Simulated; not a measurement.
# Timings for BeAl15N16: PBE, HSE06 and more

The system is a supercell of composition BeAl15N16 with a charge of −1 per cell. A run at the HSE06 level (32 atoms, 1×1×1 shifted k mesh) needed 7.6 s, on 8 threads of an Intel Xeon Platinum 8488C (Sapphire Rapids), building on an earlier run. Every run below took under ten seconds.

Cell: 32 atoms, edges of 6.260, 6.260 and 10.035 Å, angles of 90°, 90° and 120°, 10.64 Å³ per atom. Single points with forces, computed with an electronic-structure code. Settings: a 1×1×1 shifted k mesh; no spin polarisation. Each run used 8 threads of an Intel Xeon Platinum 8488C (Sapphire Rapids).
- LDA (plane waves to 420 eV with PAW (an earlier set)): 1.1 s; gap 5.45 eV, largest force 0.128 eV/Å
- PBE (plane waves to 550 eV with PAW (an earlier set)): 1.5 s; gap 5.57 eV, largest force 0.033 eV/Å
- r²SCAN (plane waves to 500 eV with PAW (an earlier set)): 2.1 s; gap 6.20 eV, largest force 0.223 eV/Å
- HSE06 (plane waves to 420 eV with PAW (an earlier set); started from an earlier run; also populations and analysis of states): 7.6 s; gap 6.92 eV, largest force 0.193 eV/Å

No ratio to PBE is drawn for r²SCAN or HSE06, since the runs differ in settings. From LDA to HSE06 the gap goes from 5.45 to 6.92 eV.

The HSE06 run was launched with `dft run input.yaml --threads 8 --pin off --max-ram 19783MiB --backend cpu --events-out ev --progress --plain --runs-dir out`.

Times are wall-clock times, each measured once on a shared host, where other jobs can slow it. The program was a development build of December 2026, and later builds may differ in speed. Gaps lie between the cell's highest filled and lowest empty level on the k mesh. The 1×1×1 mesh is coarse, and a denser one would cost more. Results belong to these settings; their convergence is not shown here.
